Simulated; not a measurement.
Timings for CH6AlFSSi: PBE, CCSD(T) and more

CH6AlFSSi (SMILES F[CH]([SiH3])[AlH][SH]) has 11 atoms, and is taken here as neutral and with spin multiplicity 1. A run at the CCSD(T)/def2-TZVPP level (272 basis functions) took 2.4 min, on 4 threads of an Arm Neoverse V2. Every run below took under five minutes.

Neighbour distances include: Al–S 2.17 Å, Si–C 1.89 Å, Al–C 1.98 Å, C–F 1.41 Å. Single points, computed with an electronic-structure code. Each one ran with 4 threads of an Arm Neoverse V2.

Method     Basis                       Energy (hartree)  Correlation energy (hartree)  HOMO–LUMO gap (eV)  Dipole (D)  Wall time  Notes
PBE-D4     def2-TZVPP (272 functions)  −1071.17508       –                             4.46                1.40        2.4 s      also forces
r²SCAN-D4  def2-TZVPP (272 functions)  −1071.63644       –                             5.02                1.51        4.6 s      also forces
B3LYP-D4   def2-TZVPP (272 functions)  −1071.86521       –                             6.06                1.58        4.7 s      also forces
PBE0-D4    def2-TZVPP (272 functions)  −1071.26599       –                             6.50                –           3.1 s
ωB97X-V    def2-TZVPP (272 functions)  −1071.59248       –                             10.73               –           8.0 s
B2PLYP     def2-TZVPP (272 functions)  −1071.32330       –                             –                   –           5.5 s      17 frozen orbitals
MP2        def2-QZVPP (504 functions)  −1070.19428       −0.86596                      –                   –           19 s       17 frozen orbitals
CCSD(T)    def2-TZVPP (272 functions)  −1070.18544       −0.89050                      –                   –           2.4 min    17 frozen orbitals

With matching settings and hardware, r²SCAN-D4/def2-TZVPP took about 1.9 times as long as PBE-D4/def2-TZVPP, and B3LYP-D4/def2-TZVPP about 2.0 times. No ratio to PBE-D4/def2-TZVPP is drawn for the other higher levels, since the runs differ in settings.

The CCSD(T)/def2-TZVPP run was launched with:
    dft run in.yaml --threads 4 --pin off --events-out ev --progress --plain --max-ram 10444MiB

Each time is the wall time of a single run on a shared host, where other jobs can slow it. The times of the program are those of a development build of December 2026. Unless noted, its times include a search for a lower state from other starts. The results hold for the settings shown, and need not be converged.
